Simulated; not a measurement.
# What PBE and PBE0 cost for C2H3NZn

C2H3NZn has 7 atoms, and is taken here with a charge of −1 and with spin multiplicity 2. A run at the PBE0-D4/def2-TZVPD level (189 basis functions) finished in 85 s, on 4 threads of an Intel Xeon at 2.5 GHz, building on an earlier run. Every run below took under five minutes.

Neighbour distances: Zn–C 1.93 Å, C–N 1.16 Å, C–H 1.10 Å. Single points, run with an electronic-structure code. Settings: def2-TZVPD (189 functions); unrestricted; no search from other starts; started from an earlier run. Each one ran with 4 threads of an Intel Xeon at 2.5 GHz.

| Method | Energy (hartree) | Wall time |
| --- | --- | --- |
| PBE-D4 | −1911.77337 | 19 s |
| r²SCAN-D4 | −1912.11062 | 34 s |
| PBE0-D4 | −1911.79130 | 85 s |

No ratio to PBE-D4 is drawn for r²SCAN-D4 or PBE0-D4, because of a start from an earlier run. The highest filled level lies above zero in at least one run, where the extra charge is then held only by the finite basis.

The PBE0-D4 run was launched with `dft run in.yaml --threads 4 --pin off --events-out ev --progress --plain --max-ram 3916MiB`.

Each time is the wall time of a single run on a shared host, where other jobs can slow it. The program was a development build of December 2026, and later builds may differ in speed. The results hold for the settings shown, and need not be converged.
